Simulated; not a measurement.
# C4H5BFN at 2 levels of theory: results, times and hardware

C4H5BFN (SMILES NC1=C(F)BC=C1) has 12 atoms, and is taken here as neutral and with spin multiplicity 1. A run at the r²SCAN-D4/def2-SVP level (123 basis functions) finished in 1.2 s, on 2 threads of an Intel Xeon 6975P-C (Granite Rapids). Every run below took under ten seconds.

Neighbour distances include: C–F 1.38 Å, C–N 1.35 Å, C–C 1.33 to 1.49 Å, B–C 1.51 to 1.60 Å. Single points, run with an electronic-structure code. Each one ran with 2 threads of an Intel Xeon 6975P-C (Granite Rapids).
- r²SCAN-D4 (def2-SVP, 123 functions; no search from other starts): 1.2 s; energy −334.38711 hartree, HOMO–LUMO gap 1.49 eV
- HF (STO-3G, 40 functions): 0.16 s; energy −328.59690 hartree

No ratio is drawn from the two times, since the runs differ in settings.

The r²SCAN-D4/def2-SVP run was launched with `dft run input.yaml --threads 2 --pin off --max-ram 5220MiB --events-out events.jsonl --progress --plain --runs-dir runs`.

Each time is the wall time of a single run on a host shared with other jobs, which makes it rough. The program was a development build of December 2026, and later builds may differ in speed. Unless noted, its times include a search for a lower state from other starts. Results belong to these settings; their convergence is not shown here.
